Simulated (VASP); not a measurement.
# The cost of calculations on TaBPS2

The system is an interface cell of composition TaBPS2. A run at the HSE06 level (5 atoms, 6×6×1 k mesh) needed 32 min in VASP, with 1 MPI rank on an AMD EPYC (Zen 5).

Cell: 5 atoms, edges of 3.259, 3.259 and 21.320 Å, angles of 90°, 90° and 120°. Single points with forces and stress, run with VASP 6.6.1. Settings: plane waves to 420 eV with PAW (B, P, S, Ta_pv); no spin polarisation.

| Method | k mesh | Gap (eV) | Largest force (eV/Å) | Wall time | Hardware | Notes |
| --- | --- | --- | --- | --- | --- | --- |
| PBE-D3(BJ) | 12×12×1 | none | 0.008 | 2.0 min | 1 MPI rank, AMD EPYC 7R13 (Zen 3) |  |
| HSE06 | 6×6×1 | none | 0.399 | 32 min | 1 MPI rank, AMD EPYC (Zen 5) | also fields on a grid |

No cost ratio is given, since the runs differ in hardware and settings. The time of HSE06 includes a first step with PBE, which took 36 s. A busy host probably lengthened the run of PBE-D3(BJ).

Each step of the HSE06 run was launched with `mpirun -np 1 vasp_std > vasp.out`.

Each time is the wall time of a single run on a shared host, where other jobs can slow it. The results hold for the settings shown, and need not be converged.
